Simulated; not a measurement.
# C2H3F2Ga: results and run times by method

C2H3F2Ga (SMILES C=[CH][Ga]([F])[F]) has 8 atoms, and is taken here as neutral and with spin multiplicity 3, which need not be its ground state. A run at the PBE0/def2-TZVPD level (235 basis functions) took 15 s, on 2 threads of an Arm Neoverse V1. Every run below took under a minute.

Neighbour distances: Ga–F 1.74 to 1.75 Å, Ga–C 1.92 Å, C–C 1.34 Å, C–H 1.10 Å. Single point, computed with an electronic-structure code. Settings: def2-TZVPD (235 functions); unrestricted. PBE0 took 15 s on 2 threads of an Arm Neoverse V1. Result: energy −2202.05584 hartree.

Another geometry was used too. Neighbour distances: Ga–F 1.76 Å, Ga–C 2.02 Å, C–C 1.32 Å, C–H 1.08 Å. Single point, computed with an electronic-structure code. Settings: def2-SVP (103 functions); unrestricted; no search from other starts. r²SCAN-D4 took 3.6 s on 2 threads of an Arm Neoverse V1. Result: energy −2201.86202 hartree.

The PBE0/def2-TZVPD run was launched with `dft run input.yaml --threads 2 --pin off --max-ram 4350MiB --events-out events.jsonl --progress --plain --runs-dir runs`.

Each time is the wall time of a single run on a shared host, where other jobs can slow it. The program was a development build of December 2026, and later builds may differ in speed. Unless noted, its times include a search for a lower state from other starts. Results belong to these settings; their convergence is not shown here.
